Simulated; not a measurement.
# What PBE and PBE0 cost for Sn2H6O

Sn2H6O has 9 atoms, and is taken here with a charge of −1 and with spin multiplicity 2. A run at the PBE0-D4/def2-TZVPD level (206 basis functions) took 6.0 s, on 4 threads of an Arm Neoverse V2, building on an earlier run.

Neighbour distances: Sn–O 1.98 Å, Sn–H 1.71 to 1.72 Å. Single points, run with an electronic-structure code. Settings: def2-TZVPD (206 functions); unrestricted; no search from other starts; core potential; started from an earlier run. Hardware for each run: 4 threads of an Arm Neoverse V2.

| Method | Energy (hartree) | Wall time |
| --- | --- | --- |
| PBE-D4 | −507.34511 | 3.9 s |
| r²SCAN-D4 | −507.55791 | 7.5 s |
| PBE0-D4 | −507.36109 | 6.0 s |

No ratio to PBE-D4 is drawn for r²SCAN-D4 or PBE0-D4, because of a start from an earlier run. The highest filled level lies above zero in at least one run, where the extra charge is then held only by the finite basis.

The PBE0-D4 run was launched with `dft run in.yaml --threads 4 --pin off --events-out ev --progress --plain --max-ram 3916MiB`.

Times are wall-clock times, each measured once on a shared host, where other jobs can slow it. The times of the program are those of a development build of December 2026. The results hold for the settings shown, and need not be converged.
